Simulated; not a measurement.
# C2H3BSeZn: results and run times by method

C2H3BSeZn has 8 atoms, and is taken here as neutral and with spin multiplicity 1. A run at the CCSD(T)/def2-TZVPP level (247 basis functions) took 19 s, on one NVIDIA H100 GPU and 2 threads of an AMD EPYC 7R13 (Zen 3). Every run below took under a minute.

Neighbour distances include: Zn–Se 2.72 Å, C–Se 1.99 Å, B–Se 1.91 Å, Zn–C 2.00 Å. Single points, computed with an electronic-structure code.

| Method | Basis | Energy (hartree) | Correlation energy (hartree) | HOMO–LUMO gap (eV) | Dipole (D) | Wall time | Hardware | Notes |
| --- | --- | --- | --- | --- | --- | --- | --- | --- |
| BLYP-D4 | def2-TZVPP (247 functions) | −4283.88131 | – | 3.02 | – | 4.9 s | 2 threads, AMD EPYC 7R13 (Zen 3) |  |
| revPBE-D4 | def2-TZVPP (247 functions) | −4283.46558 | – | 3.03 | – | 4.2 s | 2 threads, AMD EPYC 7R13 (Zen 3) |  |
| B97M-V | def2-TZVPP (247 functions) | −4283.00459 | – | 3.33 | – | 19 s | 2 threads, AMD EPYC 7R13 (Zen 3) |  |
| r²SCAN-D4 | def2-TZVPP (247 functions) | −4283.69752 | – | 3.43 | 1.48 | 11 s | 2 threads, AMD EPYC 7R13 (Zen 3) | also forces |
| HSE06-D4 | def2-TZVPP (247 functions) | −4283.11984 | – | 4.11 | – | 9.5 s | 2 threads, AMD EPYC 7R13 (Zen 3) |  |
| PBE0-D4 | def2-TZVPP (247 functions) | −4283.12462 | – | 4.86 | – | 8.5 s | 2 threads, AMD EPYC 7R13 (Zen 3) |  |
| r²SCANh-D4 | def2-TZVPP (247 functions) | −4283.67224 | – | 4.13 | – | 13 s | 2 threads, AMD EPYC 7R13 (Zen 3) |  |
| B2PLYP | def2-TZVPP (247 functions) | −4283.02826 | – | – | – | 16 s | 2 threads, AMD EPYC 7R13 (Zen 3) | 21 frozen orbitals |
| MP2 | def2-QZVPP (450 functions) | −4281.41569 | −1.56209 | – | – | 18 s | 1 × NVIDIA H100 + 2 threads, AMD EPYC 7R13 (Zen 3) | 21 frozen orbitals |
| RPA@PBE | def2-TZVPP (247 functions) | −4281.40575 | −1.73179 | – | – | 11 s | 2 threads, AMD EPYC 7R13 (Zen 3) | 21 frozen orbitals |
| CCSD(T) | def2-TZVPP (247 functions) | −4280.98353 | −1.22210 | – | – | 19 s | 1 × NVIDIA H100 + 2 threads, AMD EPYC 7R13 (Zen 3) | 21 frozen orbitals |

On like hardware and at like settings, PBE0-D4/def2-TZVPP took about 2.0 times as long as revPBE-D4/def2-TZVPP, B2PLYP/def2-TZVPP about 3.7 times and RPA@PBE/def2-TZVPP about 2.5 times. No ratio to revPBE-D4/def2-TZVPP is drawn for some of the others, because of different hardware or settings or possibly different loads on the hosts. A busy host probably lengthened the runs of MP2/def2-QZVPP and CCSD(T)/def2-TZVPP.

The CCSD(T)/def2-TZVPP run was launched with `dft run in.yaml --threads 2 --pin off --events-out ev --progress --plain --max-ram 32768MiB --backend cuda --devices 0, --max-vram 18GiB`.

Times are wall-clock times, each measured once on a host shared with other jobs, which makes it rough. Other jobs may have used the GPU too. The program was a development build of December 2026, and later builds may differ in speed. Unless noted, its times include a search for a lower state from other starts. Results belong to these settings; their convergence is not shown here.
